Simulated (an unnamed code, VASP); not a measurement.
# LiHf2Sb3: results and run times by method

The system is a crystal of composition LiHf2Sb3. A relaxation of cell and atoms at the r²SCAN+rVV10 level (6 atoms, 6×6×6 k mesh) took 91 s in the unnamed code, on 2 threads of an AMD EPYC 9R45 (Zen 5).

Starting cell: 6 atoms, space group Cmmm, edges of 6.011, 6.011 and 5.007 Å, angles of 90°, 90° and 120.3°, 26.03 Å³ per atom. Relaxation of cell and atoms, run with the unnamed code. Settings: plane waves to 500 eV with PAW; a 6×6×6 k mesh; no spin polarisation. r²SCAN+rVV10 took 91 s on 2 threads of an AMD EPYC 9R45 (Zen 5). Result: relaxed volume 26.54 Å³/atom, no gap.

The cell is the same as at the start above. Single point with forces, stress and fields on a grid, computed with VASP 6.6.1. Settings: plane waves to 750 eV with PAW (Hf_pv, Li_sv, Sb); a 4×4×4 k mesh; no spin polarisation; PBEsol. Result: no gap, pressure 0.0 GPa.

The r²SCAN+rVV10 run was launched with `dft run input.yaml --threads 2 --pin off --max-ram 2211MiB --backend cpu --events-out ev --progress --plain --runs-dir out`.

Times are wall-clock times, each measured once on a shared host, where other jobs can slow it. The times of the unnamed code are those of a development build of December 2026. The results hold for the settings shown, and need not be converged.
